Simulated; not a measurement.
# Timings for C3H8AlNO: BLYP, PBE0 and more

C3H8AlNO (SMILES [NH2][Al]1[CH2]C[CH]1O) has 14 atoms, and is taken here as neutral and with spin multiplicity 1. A geometry optimisation at the PBE0-D4/STO-3G level (42 basis functions) finished in 71 s, on 1 thread of an Intel Xeon Platinum 8259CL (Cascade Lake). Every run below took under five minutes.

Neighbour distances at the start include: Al–N 1.87 Å, Al–C 1.98 to 1.99 Å, C–O 1.40 Å, C–C 1.52 to 1.62 Å. Geometry optimisations, run with an electronic-structure code.
- BLYP-D4 (6-31G*, 110 functions): 71 s on 2 threads of an Arm Neoverse V2; energy −491.42814 hartree, dipole 1.86 D
- CAM-B3LYP (STO-3G, 42 functions; unrestricted): 2.2 min on 1 thread of an Intel Xeon at 2.5 GHz (Skylake/Cascade Lake); energy −485.27904 hartree, dipole 3.43 D
- PBE0-D4 (STO-3G, 42 functions): 71 s on 1 thread of an Intel Xeon Platinum 8259CL (Cascade Lake); energy −485.08147 hartree, dipole 3.35 D

No ratio to BLYP-D4/6-31G* is drawn for CAM-B3LYP/STO-3G or PBE0-D4/STO-3G, since the runs differ in hardware and settings.

The PBE0-D4/STO-3G run was launched with `dft run input.yaml --threads 1 --pin off --max-ram 2048MiB --backend cpu --events-out ev --progress --plain --runs-dir out`.

Times are wall-clock times, each measured once on a shared host, where other jobs can slow it. The program was a development build of December 2026, and later builds may differ in speed. Unless noted, its times include a search for a lower state from other starts. The results hold for the settings shown, and need not be converged.
